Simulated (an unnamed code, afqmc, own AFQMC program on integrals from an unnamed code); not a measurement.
# The cost of calculations on CHB

CHB has 3 atoms, and is taken here as neutral and with spin multiplicity 5, which need not be its ground state. A run at the CCSDT(Q)/cc-pVTZ level (74 basis functions) finished in 4.2 s in the unnamed code, on one NVIDIA H100 GPU and 2 threads of an AMD EPYC 7R13 (Zen 3).

Neighbour distances: B–C 1.45 Å, B–H 1.18 Å. The geometry need not be a minimum. Single points, computed with the unnamed code.

| Method | Basis | Energy (hartree) | Correlation energy (hartree) | Wall time | Hardware | Notes |
| --- | --- | --- | --- | --- | --- | --- |
| PBE | cc-pVTZ (74 functions) | −63.10488 | – | 0.76 s | 1 thread, AMD EPYC 7R13 (Zen 3) | unrestricted |
| r²SCAN | cc-pVTZ (74 functions) | −63.17488 | – | 1.6 s | 1 thread, AMD EPYC 7R13 (Zen 3) | unrestricted |
| HF | cc-pVTZ (74 functions) | −62.87686 | – | 0.28 s | 1 thread, AMD EPYC 7R13 (Zen 3) | unrestricted |
| B3LYP | cc-pVTZ (74 functions) | −63.20611 | – | 0.64 s | 1 thread, AMD EPYC 7R13 (Zen 3) | unrestricted |
| PBE0 | cc-pVTZ (74 functions) | −63.12132 | – | 0.63 s | 1 thread, AMD EPYC 7R13 (Zen 3) | unrestricted |
| ωB97M-V | cc-pVTZ (74 functions) | −63.17065 | – | 1.8 s | 1 thread, AMD EPYC 7R13 (Zen 3) | unrestricted |
| B2PLYP | cc-pVTZ (74 functions) | −63.13810 | – | 0.82 s | 1 thread, AMD EPYC 7R13 (Zen 3) | 2 frozen orbitals; unrestricted |
| MP2 | 6-31G (20 functions) | −62.89992 | −0.05768 | 0.30 s | 1 thread, Arm Neoverse V1 | 2 frozen orbitals; unrestricted; also forces |
| RPA@PBE | cc-pVTZ (74 functions) | −63.17182 | −0.30956 | 1.3 s | 1 thread, AMD EPYC 7R13 (Zen 3) | 2 frozen orbitals; unrestricted |
| MRCISD+Q(6,8) | 6-31G (20 functions) | −62.94306 | – | 3.4 s | 1 thread, Arm Neoverse V1 | frozen core; restricted open-shell; scalar-relativistic |
| CCSD(T) | cc-pVTZ (74 functions) | −63.04828 | −0.17142 | 2.2 s | 1 thread, AMD EPYC 7R13 (Zen 3) | 2 frozen orbitals; unrestricted |
| CCSD(T) | def2-QZVPP (144 functions) | −63.06187 | −0.18010 | 13 s | 1 × NVIDIA H100 + 1 thread, AMD EPYC 7R13 (Zen 3) | 2 frozen orbitals; unrestricted |
| CCSDT | 6-31G (20 functions) | −62.92251 | −0.08028 | 1.4 s | 1 thread, Arm Neoverse V1 | 2 frozen orbitals; unrestricted |
| CCSDT(Q) | cc-pVTZ (74 functions) | −63.04944 | −0.17258 | 4.2 s | 1 × NVIDIA H100 + 2 threads, AMD EPYC 7R13 (Zen 3) | 2 frozen orbitals; unrestricted |
| CCSDTQ | cc-pVDZ (33 functions) | −63.00357 | −0.14059 | 21 s | 1 × NVIDIA H100 + 1 thread, AMD EPYC 7R13 (Zen 3) | 2 frozen orbitals; unrestricted |
| full CI | 6-31G (20 functions) | −62.92253 | – | 4.9 s | 1 × NVIDIA H100 + 1 thread, AMD EPYC 7R13 (Zen 3) | 2 frozen orbitals; restricted open-shell |

No ratio to PBE/cc-pVTZ is drawn for the higher levels, because of different hardware or settings or searches for a lower state. CCSDT(Q)/cc-pVTZ lies 1.16 millihartree below CCSD(T)/cc-pVTZ.

The geometry is the same as above. Single point, run with afqmc (an in-house AFQMC program). Settings: cc-pVDZ (33 functions); unrestricted; 8 correlated electrons; integrals made beforehand. AFQMC/CISD (phaseless, with the CISD trial state; statistical error 0.05 millihartree) result: energy −63.00344 hartree.

The CCSDT(Q)/cc-pVTZ run was launched with `dft run in.yaml --threads 2 --pin off --events-out ev --progress --plain --max-ram 16896MiB --backend cuda --devices 0, --max-vram 18GiB`.

Each time is the wall time of a single run on a shared host, where other jobs can slow it. Other jobs may have used the GPU too. The unnamed code was a development build of December 2026, and later builds may differ in speed. Unless noted, its times include a search for a lower state from other starts. The results hold for the settings shown, and need not be converged.
